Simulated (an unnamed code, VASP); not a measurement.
# RbNa2I3: results and run times by method

The system is a crystal of composition RbNa2I3. A relaxation of cell and atoms at the r²SCAN+rVV10 level (6 atoms, 6×6×6 k mesh) took 84 s in the unnamed code, on 2 threads of an AMD EPYC 7R13 (Zen 3).

Starting cell: 6 atoms, space group Immm, edges of 8.261 Å, angles of 147.1°, 130.9° and 60.4°, 38.24 Å³ per atom. Relaxation of cell and atoms, computed with the unnamed code. Settings: plane waves to 500 eV with PAW; a 6×6×6 k mesh; no spin polarisation. r²SCAN+rVV10 took 84 s on 2 threads of an AMD EPYC 7R13 (Zen 3). Result: relaxed volume 38.28 Å³/atom, gap 4.18 eV.

Another cell: 12 atoms, edges of 8.263, 16.522 and 8.261 Å, angles of 147.1°, 130.8° and 60.5°, 38.27 Å³ per atom. Single point with forces, stress and fields on a grid, run with VASP 6.6.1. Settings: plane waves to 500 eV with PAW (I, Na_pv, Rb_sv); a 4×4×4 k mesh; no spin polarisation. PBEsol result: gap 3.43 eV, pressure 0.0 GPa.

The r²SCAN+rVV10 run was launched with `dft run input.yaml --threads 2 --pin off --max-ram 29491MiB --backend cpu --events-out ev --progress --plain --runs-dir out`.

Times are wall-clock times, each measured once on a shared host, where other jobs can slow it. The times of the unnamed code are those of a development build of December 2026. Gaps are read on the k mesh, which can miss the band edges. The results hold for the settings shown, and need not be converged.
